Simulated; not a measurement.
# How long does CCSD(T) take for CH4FNSeSi?

CH4FNSeSi (SMILES N=C(F)[Se][SiH3]) has 9 atoms, and is taken here as neutral and with spin multiplicity 1. A run at the CCSD(T)/def2-TZVPP level (239 basis functions) took 3.9 min, on 4 threads of an Arm Neoverse V1.

Neighbour distances include: Si–Se 2.29 Å, C–Se 1.90 Å, C–F 1.35 Å, C–N 1.24 Å. Single points, run with an electronic-structure code. Each one ran with 4 threads of an Arm Neoverse V1.

| Method | Basis | Energy (hartree) | Correlation energy (hartree) | HOMO–LUMO gap (eV) | Dipole (D) | Wall time | Notes |
| --- | --- | --- | --- | --- | --- | --- | --- |
| LDA | def2-TZVPP (239 functions) | −2880.22230 | – | 4.77 | – | 1.5 s |  |
| revPBE-D4 | def2-TZVPP (239 functions) | −2885.95139 | – | 4.87 | – | 2.5 s |  |
| B97M-V | def2-TZVPP (239 functions) | −2885.68798 | – | 5.38 | – | 11 s |  |
| r²SCAN-D4 | def2-TZVPP (239 functions) | −2886.11795 | – | 5.33 | 1.73 | 6.0 s | also forces |
| CAM-B3LYP-D4 | def2-TZVPP (239 functions) | −2886.31288 | – | 9.14 | – | 4.5 s |  |
| HSE06-D4 | def2-TZVPP (239 functions) | −2885.62788 | – | 6.07 | – | 4.2 s |  |
| PBE0-D4 | def2-TZVPP (239 functions) | −2885.64059 | – | 6.84 | – | 3.6 s |  |
| B2PLYP | def2-TZVPP (239 functions) | −2885.61627 | – | – | – | 7.0 s | 17 frozen orbitals |
| MP2 | def2-QZVPP (450 functions) | −2884.37930 | −1.36304 | – | – | 22 s | 17 frozen orbitals |
| RPA@PBE | def2-TZVPP (239 functions) | −2884.45974 | −1.58396 | – | – | 6.5 s | 17 frozen orbitals |
| CCSD(T) | def2-TZVPP (239 functions) | −2884.02344 | −1.07179 | – | – | 3.9 min | 17 frozen orbitals |

With matching settings and hardware, B2PLYP/def2-TZVPP took about 4.7 times as long as LDA/def2-TZVPP, RPA@PBE/def2-TZVPP about 4.3 times and CCSD(T)/def2-TZVPP about 160 times. No ratio to LDA/def2-TZVPP is drawn for r²SCAN-D4/def2-TZVPP or MP2/def2-QZVPP, since the runs differ in settings.

The CCSD(T)/def2-TZVPP run was launched with `dft run in.yaml --threads 4 --pin off --events-out ev --progress --plain --max-ram 10444MiB`.

Each time is the wall time of a single run on a host shared with other jobs, which makes it rough. The times of the program are those of a development build of December 2026. Unless noted, its times include a search for a lower state from other starts. Results belong to these settings; their convergence is not shown here.
